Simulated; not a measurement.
# How long does CCSDT(Q) take for GaPH2?

GaPH2 has 4 atoms, and is taken here with a charge of +1 and with spin multiplicity 2. A run at the CCSDT(Q)/cc-pVDZ level (55 basis functions) needed 22 s, on 1 thread of an Arm Neoverse V2.

Neighbour distances: Ga–P 2.21 Å, Ga–H 1.57 Å. Single points, run with an electronic-structure code. Each one ran with 1 thread of an Arm Neoverse V2.

| Method | Basis | Energy (hartree) | Correlation energy (hartree) | Wall time | Notes |
| --- | --- | --- | --- | --- | --- |
| LDA | cc-pVDZ (55 functions) | −2262.64202 | – | 6.0 s | unrestricted |
| PBE | cc-pVDZ (55 functions) | −2266.50813 | – | 16 s | unrestricted |
| r²SCAN | cc-pVDZ (55 functions) | −2266.91847 | – | 37 s | unrestricted |
| HF | cc-pVDZ (55 functions) | −2264.75739 | – | 3.8 s | unrestricted |
| B3LYP | cc-pVDZ (55 functions) | −2267.03075 | – | 7.0 s | unrestricted |
| PBE0 | cc-pVDZ (55 functions) | −2266.57451 | – | 13 s | unrestricted |
| ωB97M-V | cc-pVDZ (55 functions) | −2266.82717 | – | 17 s | unrestricted |
| B2PLYP | cc-pVDZ (55 functions) | −2266.40572 | – | 12 s | 19 frozen orbitals; unrestricted |
| MP2 | 6-31G (46 functions) | −2264.46581 | −0.06174 | 2.0 s | 19 frozen orbitals; restricted open-shell |
| RPA@PBE | cc-pVDZ (55 functions) | −2265.01096 | −0.31071 | 17 s | 19 frozen orbitals; unrestricted |
| CCSD(T) | cc-pVDZ (55 functions) | −2264.92133 | −0.16393 | 22 s | 19 frozen orbitals; unrestricted |
| CCSDT | cc-pVDZ (55 functions) | −2264.92391 | −0.18014 | 68 s | 19 frozen orbitals; restricted open-shell; no search from other starts; also forces |
| CCSDT(Q) | cc-pVDZ (55 functions) | −2264.92424 | −0.18047 | 22 s | 19 frozen orbitals; restricted open-shell |

No ratio to PBE/cc-pVDZ is drawn for the higher levels, because of different settings or searches for a lower state. ⟨S²⟩ of the unrestricted determinant reaches 1.42, against 0.75 for a pure spin state. The T1 diagnostic reaches 0.076, so coupled cluster is less dependable here than usual.

The CCSDT(Q)/cc-pVDZ run was launched with `dft run in.yaml --threads 1 --pin off --events-out ev --progress --plain --max-ram 2393MiB`.

Each time is the wall time of a single run on a shared host, where other jobs can slow it. The program was a development build of December 2026, and later builds may differ in speed. Unless noted, its times include a search for a lower state from other starts. The results hold for the settings shown, and need not be converged.
